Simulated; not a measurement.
# C2H3Si2 at 2 levels of theory: results, times and hardware

C2H3Si2 (SMILES [Si]=C=[C-][SiH3]) has 7 atoms, and is taken here with a charge of −1 and with spin multiplicity 1. A run at the r²SCAN-D4/def2-SVPD level (112 basis functions) took 24 s, on 2 threads of an Intel Xeon at 2.5 GHz (Skylake/Cascade Lake). Every run below took under a minute.

Neighbour distances: Si–C 1.77 to 1.78 Å, C–C 1.26 Å, Si–H 1.52 Å. Single points, computed with an electronic-structure code. Each one ran with 2 threads of an Intel Xeon at 2.5 GHz (Skylake/Cascade Lake).

| Method | Basis | Energy (hartree) | Wall time | Notes |
| --- | --- | --- | --- | --- |
| r²SCAN-D4 | def2-SVPD (112 functions) | −656.55880 | 24 s | no search from other starts |
| HF | STO-3G (31 functions) | −647.36995 | 1.2 s |  |

No cost ratio is given, since the runs differ in settings.

The r²SCAN-D4/def2-SVPD run was launched with `dft run input.yaml --threads 2 --pin off --max-ram 4350MiB --events-out events.jsonl --progress --plain --runs-dir runs`.

Times are wall-clock times, each measured once on a shared host, where other jobs can slow it. The times of the program are those of a development build of December 2026. Unless noted, its times include a search for a lower state from other starts. Results belong to these settings; their convergence is not shown here.
